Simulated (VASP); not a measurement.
# AlN (F-43m) in VASP: a series of runs

The runs below take AlN through phonons, elastic constants, with PBE.

Everything below comes from runs of VASP 6.6.1. Logs are shortened: lines on timing, memory, paths and dates and some standing lists are left out, and cuts for length are marked.

### 1 The structure

It takes space group F-43m (No. 216, cubic). Conventional cell: a = 4.432 Å, b = 4.432 Å, c = 4.432 Å, α = 90.00°, β = 90.00°, γ = 90.00°. Al (site symmetry -43m) has 4 N at 1.92 Å as nearest neighbours. N (site symmetry -43m) has 4 Al at 1.92 Å as nearest neighbours.

Measurements of this composition are mostly on another form, of space group No. 186.

### 2 Phonons, PBE

The input, INCAR:

```
ALGO = Normal ; EDIFF = 1E-8
ENCUT = 520 ; GGA = PE
IBRION = 8 ; ISIF = 2
ISMEAR = 0 ; LASPH = T
LCHARG = F ; LEPSILON = T
LREAL = F ; LWAVE = F
NELM = 60 ; NSW = 1
PREC = Accurate ; SIGMA = 0.01
```

The input, KPOINTS:

```
k-points
0
Gamma
  10 10 10
```

The input, POSCAR:

```
AlN
1.0
    0.0000000000      2.2161675774      2.2161675774
    2.2161675774      0.0000000000      2.2161675774
    2.2161675774      2.2161675774      0.0000000000
Al N
1 1
Direct
    0.0000000000      0.0000000000      0.0000000000
    0.7500000000      0.7500000000      0.7500000000
```

Potentials or basis: VASP PAW PBE potentials, release 64 (Al, N).

Run with:

```
cat potpaw_PBE.64/Al/POTCAR potpaw_PBE.64/N/POTCAR > POTCAR
mpirun -np 1 vasp_std > vasp.out
```

OUTCAR:

```text
EDIFF = 1E-8
   ENCUT = 520
   GGA = PE
   IBRION = 8
   ISIF = 2
   ISMEAR = 0
   LASPH = T
   LEPSILON = T
   LREAL = F
   NELM = 60
   NSW = 1
   PREC = Accurate

 ion  position               nearest neighbor table
   1  0.000  0.000  0.000-   2 1.92   2 1.92   2 1.92   2 1.92
   2  0.750  0.750  0.750-   1 1.92   1 1.92   1 1.92   1 1.92

  LATTYP: Found a face centered cubic cell.
 ALAT       =     4.4323351548

  Lattice vectors:

 A1 = (   0.0000000000,   2.2161675774,   2.2161675774)
 A2 = (   2.2161675774,   0.0000000000,   2.2161675774)
 A3 = (   2.2161675774,   2.2161675774,   0.0000000000)

Analysis of symmetry for initial positions (statically):
=====================================================================
 Subroutine PRICEL returns:
 Original cell was already a primitive cell.

 Routine SETGRP: Setting up the symmetry group for a
 face centered cubic supercell.

 Subroutine GETGRP returns: Found 24 space group operations
 (whereof 24 operations were pure point group operations)
 out of a pool of 48 trial point group operations.

The static configuration has the point symmetry T_d .

Analysis of symmetry for dynamics (positions and initial velocities):
=====================================================================
 Subroutine PRICEL returns:
 Original cell was already a primitive cell.

 Routine SETGRP: Setting up the symmetry group for a
 face centered cubic supercell.

 Subroutine GETGRP returns: Found 24 space group operations
 (whereof 24 operations were pure point group operations)
 out of a pool of 48 trial point group operations.

The dynamic configuration has the point symmetry T_d .

 Subroutine INISYM returns: Found 24 space group operations
 (whereof 24 operations are pure point group operations),
 and found     1 'primitive' translations

----------------------------------------------------------------------------------------

                                     Primitive cell

  volume of cell :      21.7690

  direct lattice vectors                    reciprocal lattice vectors
     0.000000000  2.216167577  2.216167577    -0.225614708  0.225614708  0.225614708
     2.216167577  0.000000000  2.216167577     0.225614708 -0.225614708  0.225614708
     2.216167577  2.216167577  0.000000000     0.225614708  0.225614708 -0.225614708

  length of vectors
     3.134134244  3.134134244  3.134134244     0.390776137  0.390776137  0.390776137

  position of ions in fractional coordinates (direct lattice)
     0.000000000  0.000000000  0.000000000
     0.750000000  0.750000000  0.750000000

  ion indices of the primitive-cell ions
   primitive index   ion index
                 1           1
                 2           2

----------------------------------------------------------------------------------------

 KPOINTS: k-points

Automatic generation of k-mesh.
 Grid dimensions read from file:
 generate k-points for:   10   10   10

[... 413 lines left out ...]
 ------------------------------------------------------

 Free energy of the ion-electron system (eV)
  ---------------------------------------------------
  ---------------------------------------------------
  free energy    TOTEN  =        -0.24333294 eV

  energy without entropy =       -0.24333294

------------------------ aborting loop because EDIFF is reached ----------------------------------------

--------------------------------------- Ionic step        2  -------------------------------------------

------------------------ aborting loop because EDIFF is reached ----------------------------------------

--------------------------------------- Ionic step        3  -------------------------------------------

------------------------ aborting loop because EDIFF is reached ----------------------------------------

 PIEZOELECTRIC TENSOR FIELD DIRECTION 3  (e Angst)
 -----------------------------------------------------------------------------
    -0.00043  0.87010  0.00000           ( -0.00000  0.00511  0.00000)
     0.87010 -0.00043  0.00000           (  0.00511 -0.00000  0.00000)
     0.00000  0.00000  0.00046           (  0.00000  0.00000 -0.00000)

 PIEZOELECTRIC TENSOR FIELD DIRECTION 3  (C/m^2)
 -----------------------------------------------------------------------------
    -0.00031  0.64039  0.00000
     0.64039 -0.00031  0.00000
     0.00000  0.00000  0.00034

--------------------------------------- Ionic step        4  -------------------------------------------

------------------------ aborting loop because EDIFF is reached ----------------------------------------

[... ionic steps 5 to 6 ...]

--------------------------------------- Ionic step        7  -------------------------------------------

 Free energy of the ion-electron system (eV)
  ---------------------------------------------------
  ---------------------------------------------------
  free energy    TOTEN  =        -0.23764013 eV

  energy without entropy =       -0.23764013

------------------------ aborting loop because EDIFF is reached ----------------------------------------

 INTERNAL STRAIN TENSOR  FOR ION    2  DIRECTION 1   (eV/Angst):
 -----------------------------------------------------------------------------
    -0.00003  0.00000  0.00000
     0.00000  0.00031  6.98491
     0.00000  6.98491  0.00031

 MACROSCOPIC STATIC DIELECTRIC TENSOR (including local field effects in DFT)
 ------------------------------------------------------
           4.665276     0.000000    -0.000000
           0.000000     4.665276     0.000000
          -0.000000     0.000000     4.665276
 ------------------------------------------------------

 PIEZOELECTRIC TENSOR (including local field effects)  for field in x, y, z        (e  Angst)
          XX          YY          ZZ          XY          YZ          ZX
  --------------------------------------------------------------------------------
  x    -0.00000     0.00000    -0.00000     0.00000     0.86974     0.00000
  y    -0.00000     0.00000    -0.00000     0.00000     0.00000     0.86974
  z     0.00000     0.00000     0.00000     0.86974     0.00000     0.00000

 PIEZOELECTRIC TENSOR (including local field effects)  for field in x, y, z        (C/m^2)
          XX          YY          ZZ          XY          YZ          ZX
  --------------------------------------------------------------------------------
  x    -0.00000     0.00000    -0.00000     0.00000     0.64012     0.00000
  y    -0.00000     0.00000    -0.00000     0.00000     0.00000     0.64012
  z     0.00000     0.00000     0.00000     0.64012     0.00000     0.00000

 BORN EFFECTIVE CHARGES (including local field effects) (in |e|, cummulative output)
 ---------------------------------------------------------------------------------
 ion    1
    1     2.54028    -0.00000    -0.00000
    2     0.00000     2.54028     0.00000
    3     0.00000     0.00000     2.54028
 ion    2
    1    -2.54028     0.00000     0.00000
    2    -0.00000    -2.54028     0.00000
    3     0.00000     0.00000    -2.54028

 INTERNAL STRAIN TENSOR FOR ION    2 for displacements in x,y,z  (eV/Angst):
          X           Y           Z          XY          YZ          ZX
  --------------------------------------------------------------------------------
  x     0.00000     0.00000     0.00000     0.00000     6.98491     0.00000
  y    -0.00000     0.00000    -0.00000     0.00000     0.00000     6.98491
  z     0.00000     0.00000     0.00000     6.98491     0.00000     0.00000

 SECOND DERIVATIVES (NOT SYMMETRIZED)
 ------------------------------------
               1X          1Y          1Z          2X          2Y          2Z
  1X   -12.919265    0.000000    0.000000   12.919265    0.000000    0.000000
  1Y     0.000000  -12.919265    0.000000    0.000000   12.919265    0.000000
  1Z     0.000000    0.000000  -12.919265    0.000000    0.000000   12.919265
  2X    12.926886    0.000000    0.000000  -12.926886    0.000000    0.000000
  2Y     0.000000   12.926886    0.000000    0.000000  -12.926886    0.000000
  2Z     0.000000    0.000000   12.926886    0.000000    0.000000  -12.926886

 Eigenvectors and eigenvalues of the dynamical matrix
 ----------------------------------------------------

   1 f  =   18.511516 THz   116.311283 2PiTHz  617.477694 cm-1    76.557442 meV
             X         Y         Z           dx          dy          dz
      0.000000  0.000000  0.000000     0.000000    0.000000   -0.584384
      3.324251  3.324251  3.324251     0.000000    0.000000    0.811477
[... 21 lines left out ...]
   6 f/i=    0.002589 THz     0.016265 2PiTHz    0.086349 cm-1     0.010706 meV
             X         Y         Z           dx          dy          dz
      0.000000  0.000000  0.000000    -0.169567    0.793563    0.000000
      3.324251  3.324251  3.324251    -0.122113    0.571484    0.000000

--------------------------------------------------------------------------------------------------------

 MACROSCOPIC STATIC DIELECTRIC TENSOR IONIC CONTRIBUTION
 ------------------------------------------------------
           4.150731     0.000000    -0.000000
           0.000000     4.150731     0.000000
          -0.000000     0.000000     4.150731
 ------------------------------------------------------

 ELASTIC MODULI CONTR FROM IONIC RELAXATION (kBar)
 Direction    XX          YY          ZZ          XY          YZ          ZX
 --------------------------------------------------------------------------------
 XX          -0.0000     -0.0000     -0.0000     -0.0000      0.0000      0.0000
 YY          -0.0000     -0.0000     -0.0000     -0.0000     -0.0000      0.0000
 ZZ          -0.0000     -0.0000     -0.0000      0.0000     -0.0000      0.0000
 XY          -0.0000     -0.0000      0.0000   -257.8913      0.0000      0.0000
 YZ           0.0000     -0.0000     -0.0000      0.0000   -257.8913      0.0000
 ZX           0.0000      0.0000      0.0000      0.0000      0.0000   -257.8913
 --------------------------------------------------------------------------------

 PIEZOELECTRIC TENSOR IONIC CONTR  for field in x, y, z        (C/m^2)
          XX          YY          ZZ          XY          YZ          ZX
  --------------------------------------------------------------------------------
  x    -0.00000    -0.00000    -0.00000     0.00000    -0.97354     0.00000
  y     0.00000    -0.00000     0.00000     0.00000    -0.00000    -0.97354
  z    -0.00000    -0.00000     0.00000    -0.97354     0.00000     0.00000
```

Run time: 92 s. Hardware: 1 thread of Intel Xeon Platinum 8375C at 2.90GHz (Ice Lake), shared host; peak memory 0.2 GiB.

What came out:

| Item | Value |
| --- | --- |
| Electronic dielectric tensor (diagonal) | 4.67 |
| Born charges (mean of the diagonal) | Al +2.54; N -2.54 e |
| Highest phonon frequency at Γ, LO-TO splitting left out | 617 cm⁻¹ |

Phonon frequencies in cm⁻¹ (negative: imaginary):
| q point | frequencies |
| --- | --- |
| (0.000, 0.000, 0.000) | 0 0 0 617 617 617 |

Electronic dielectric tensor:
```
4.67 0.00 0.00
0.00 4.67 0.00
0.00 0.00 4.67
```

Born effective charge tensors (e):
atom 1, Al
```
2.54 0.00 0.00
0.00 2.54 0.00
0.00 0.00 2.54
```
atom 2, N
```
-2.54  0.00  0.00
 0.00 -2.54  0.00
 0.00  0.00 -2.54
```

Caveat: the atoms weren't relaxed first, which shifts response properties.

### 3 Elastic constants, PBE

This run uses another cell than the first one, of 9.70 Å³/atom, 0.892 times its volume.

The input, INCAR:

```
SYSTEM = AlN
ALGO     = Normal         ! electronic algorithm
EDIFF    = 1E-8           ! SCF threshold, eV
ENCUT    = 600            ! plane-wave cutoff, eV
GGA      = PE             ! functional
IBRION   = 6              ! ionic algorithm
ISIF     = 3              ! what is computed and relaxed
ISMEAR   = 0              ! smearing method
LASPH    = .True.         ! aspherical terms in the spheres
LCHARG   = .True.         ! write CHGCAR
LREAL    = .False.        ! projectors in reciprocal space
LWAVE    = .False.        ! write WAVECAR
NELM     = 100            ! most SCF steps
NFREE    = 2            
NSW      = 1              ! ionic steps
POTIM    = 0.015          ! step
PREC     = Accurate       ! precision mode
SIGMA    = 0.01           ! smearing width, eV
```

The input, KPOINTS:

```
k-points
0
Gamma
  10 10 10
  0 0 0
```

The input, POSCAR:

```
AlN
1.0
    0.0000000000      2.1330057111      2.1330057111
    2.1330057111      0.0000000000      2.1330057111
    2.1330057111      2.1330057111      0.0000000000
Al N
1 1
Direct
    0.0000000000      0.0000000000      0.0000000000
    0.7500000000      0.7500000000      0.7500000000
```

Potentials or basis: VASP PAW PBE potentials, release 64 (Al, N).

Run with:

```
cat potpaw_PBE.64/Al/POTCAR potpaw_PBE.64/N/POTCAR > POTCAR
mpirun -np 1 vasp_std > vasp.out
```

OUTCAR:

```text
SYSTEM = AlN
   EDIFF = 1E-8
   ENCUT = 600
   GGA = PE
   IBRION = 6
   ISIF = 3
   ISMEAR = 0
   LASPH = .True.
   LREAL = .False.
   NELM = 100
   NFREE = 2
   NSW = 1
   POTIM = 0.015
   PREC = Accurate

 ion  position               nearest neighbor table
[... 716 lines left out ...]
   1 f  =   21.814209 THz   137.062720 2PiTHz  727.643704 cm-1    90.216281 meV
             X         Y         Z           dx          dy          dz
      0.000000  0.000000  0.000000    -0.584532   -0.000000    0.000000
      3.199509  3.199509  3.199509     0.811371   -0.000000    0.000000
[... 21 lines left out ...]
   6 f/i=    0.000920 THz     0.005778 2PiTHz    0.030674 cm-1     0.003803 meV
             X         Y         Z           dx          dy          dz
      0.000000  0.000000  0.000000    -0.503559   -0.504106    0.388107
      3.199509  3.199509  3.199509    -0.362777   -0.363171    0.279603

--------------------------------------------------------------------------------------------------------

 ELASTIC MODULI CONTR FROM IONIC RELAXATION (kBar)
 Direction    XX          YY          ZZ          XY          YZ          ZX
 --------------------------------------------------------------------------------
 XX          -0.0000     -0.0000     -0.0000      0.0000      0.0000      0.0000
 YY          -0.0000     -0.0000     -0.0000      0.0000      0.0000     -0.0000
 ZZ          -0.0000     -0.0000     -0.0000      0.0000      0.0000      0.0000
 XY           0.0000      0.0000      0.0000   -835.2394      0.0000      0.0000
 YZ           0.0000      0.0000      0.0000      0.0000   -835.2394      0.0000
 ZX           0.0000     -0.0000      0.0000      0.0000      0.0000   -835.2394
 --------------------------------------------------------------------------------

 TOTAL ELASTIC MODULI (kBar)
 Direction    XX          YY          ZZ          XY          YZ          ZX
 --------------------------------------------------------------------------------
 XX        3332.5800   2135.8041   2135.8041      0.0000      0.0000      0.0000
 YY        2135.8041   3332.5800   2135.8041      0.0000      0.0000     -0.0000
 ZZ        2135.8041   2135.8041   3332.5800      0.0000      0.0000     -0.0000
 XY           0.0000      0.0000      0.0000   1955.0035     -0.0000      0.0000
 YZ           0.0000      0.0000      0.0000     -0.0000   1955.0035     -0.0000
 ZX           0.0000     -0.0000     -0.0000      0.0000     -0.0000   1955.0035
 --------------------------------------------------------------------------------
```

OSZICAR:

```text
N       E                     dE             d eps       ncg     rms          rms(c)
DAV:   1     0.144260143784E+02    0.14426E+02   -0.45494E+03   784   0.964E+02
DAV:   2    -0.165977222762E+02   -0.31024E+02   -0.28921E+02   992   0.167E+02
[... 175 lines left out ...]
DAV:   3    -0.147259483947E+02    0.98197E-03   -0.42148E-03  3480   0.600E-01    0.388E-02
DAV:   4    -0.147259652770E+02   -0.16882E-04   -0.25115E-04  2992   0.175E-01    0.282E-02
DAV:   5    -0.147259620897E+02    0.31874E-05   -0.88477E-06  4040   0.314E-02    0.802E-03
DAV:   6    -0.147259620795E+02    0.10159E-07   -0.23328E-06  3064   0.155E-02    0.442E-03
DAV:   7    -0.147259620959E+02   -0.16371E-07   -0.15796E-07  3336   0.443E-03    0.157E-03
DAV:   8    -0.147259620871E+02    0.88029E-08   -0.31609E-08  2664   0.160E-03
  17 F= -.14725962E+02 E0= -.14725962E+02  d E =-.192733E-67
```

stdout:

```text
POSCAR found type information on POSCAR AlN
 POSCAR found :  2 types and       2 ions
 scaLAPACK will be used
 LDA part: xc-table for (Slater+PW92), standard interpolation
 POSCAR, INCAR and KPOINTS ok, starting setup
 FFT: planning ... GRIDC
 FFT: planning ... GRID_SOFT
 FFT: planning ... GRID
 WAVECAR not read
 entering main loop
 Found     2 degrees of freedom:
 Adding 6 more for cell shape distortion
 Finite differences POTIM= 0.01500 DOF=   8
 bond charge predicted
 Finite differences progress:
 bond charge predicted
 Finite differences progress:
 bond charge predicted
 Finite differences progress:
 bond charge predicted
 Finite differences progress:
 bond charge predicted
 Finite differences progress:
 bond charge predicted
 Finite differences progress:
 bond charge predicted
 Finite differences progress:
 bond charge predicted
 Finite differences progress:
 bond charge predicted
 Finite differences progress:
 bond charge predicted
 Finite differences progress:
 bond charge predicted
 Finite differences progress:
 bond charge predicted
 Finite differences progress:
 bond charge predicted
 Finite differences progress:
 bond charge predicted
 Finite differences progress:
 bond charge predicted
 Finite differences progress:
 bond charge predicted
 Finite differences progress:
```

Run time: 2.9 min. Hardware: 1 thread of Intel Xeon Platinum 8375C at 2.90GHz (Ice Lake), shared host; peak memory 0.24 GiB.

Results:

```yaml
Elastic_constants_C11_C12_C44: 355, 235, 196 GPa
Voigt_bulk_modulus: 275 GPa
Highest_phonon_frequency_at_Γ_LO-TO_splitting_left_out: 728 cm⁻¹
```

Phonon frequencies in cm⁻¹ (negative: imaginary):
```tsv
q point	frequencies
(0.000, 0.000, 0.000)	0 0 0 728 728 728
```

Elastic tensor in Voigt notation (GPa, in the Cartesian axes of the cell as first typed):
```
355 235 235   0   0   0
235 355 235   0   0   0
235 235 355   0   0   0
  0   0   0 196   0   0
  0   0   0   0 196   0
  0   0   0   0   0 196
```

Clamped-ion elastic tensor (GPa):
```
355 235 235   0   0   0
235 355 235   0   0   0
235 235 355   0   0   0
  0   0   0 279   0   0
  0   0   0   0 279   0
  0   0   0   0   0 279
```

Pressure term: the cell is under a pressure of 21.7 GPa, the mean of the first three numbers on OUTCAR's first "in kB" line. With IBRION = 6, VASP's tables follow a convention in which the nine constants of the upper-left block (C11, C12, …, C33) lack the cell's pressure, while stability, moduli and sound speeds follow from the slopes of stress against strain, which include it. So 21.7 GPa was added to those nine, and the others, such as C44, are unchanged. That makes C11 355 GPa in place of 333, and the Voigt bulk modulus 275 GPa in place of 253. The table in the OUTCAR excerpt is as VASP printed it.

Caveat: the cell is under stress, which shifts elastic constants.

(Part 1 of 3 ends here.)
